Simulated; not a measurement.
# The cost of calculations on KTi4Zn2

The system is a crystal of composition KTi4Zn2. A run at the r²SCAN level (7 atoms, 8×8×4 k mesh) needed 32 s, on 1 thread of an Intel Xeon 6975P-C (Granite Rapids). Every run below took under a minute.

Cell: 7 atoms, space group P4mm, edges of 3.863, 3.863 and 10.830 Å, angles of 90°, 23.09 Å³ per atom. Single points with forces and stress, computed with an electronic-structure code. Settings: no spin polarisation. Hardware for each run: 1 thread of an Intel Xeon 6975P-C (Granite Rapids).

| Method | Basis | k mesh | Gap (eV) | Pressure (GPa) | Largest force (eV/Å) | Wall time |
| --- | --- | --- | --- | --- | --- | --- |
| PBE | PAW, 420 eV | 6×6×2 | none | 0.2 | 0.079 | 7.3 s |
| r²SCAN | PAW, 500 eV | 8×8×4 | none | −1.1 | 0.121 | 32 s |

No cost ratio is given, since the runs differ in settings.

The r²SCAN run was launched with `dft run input.yaml --threads 1 --pin off --max-ram 2560MiB --backend cpu --events-out ev --progress --plain --runs-dir out`.

Each time is the wall time of a single run on a shared host, where other jobs can slow it. The times of the program are those of a development build of December 2026. The results hold for the settings shown, and need not be converged.
